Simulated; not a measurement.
# Zn6O5 at 3 levels of theory: results, times and hardware

Zn6O5 has 11 atoms, and is taken here with a charge of +1 and with spin multiplicity 2. A run at the PBE0-D4/def2-SVP level (256 basis functions) took 33 s, on 4 threads of an Intel Xeon 6975P-C (Granite Rapids).

Neighbour distances: Zn–Zn 2.31 to 3.05 Å, Zn–O 1.76 to 1.78 Å. Single points, computed with an electronic-structure code. Settings: def2-SVP (256 functions); unrestricted; no search from other starts. Each run used 4 threads of an Intel Xeon 6975P-C (Granite Rapids).

| Method | Energy (hartree) | Wall time | Notes |
| --- | --- | --- | --- |
| PBE-D4 | −11048.55500 | 17 s | started from an earlier run |
| B97M-V | −11048.28596 | 79 s | started from an earlier run |
| PBE0-D4 | −11048.64369 | 33 s |  |

No ratio to PBE-D4 is drawn for B97M-V or PBE0-D4, because of different settings or a start from an earlier run.

The PBE0-D4 run was launched with `dft run in.yaml --threads 4 --pin off --events-out ev --progress --plain --max-ram 6963MiB`.

Each time is the wall time of a single run on a host shared with other jobs, which makes it rough. The program was a development build of December 2026, and later builds may differ in speed. The results hold for the settings shown, and need not be converged.
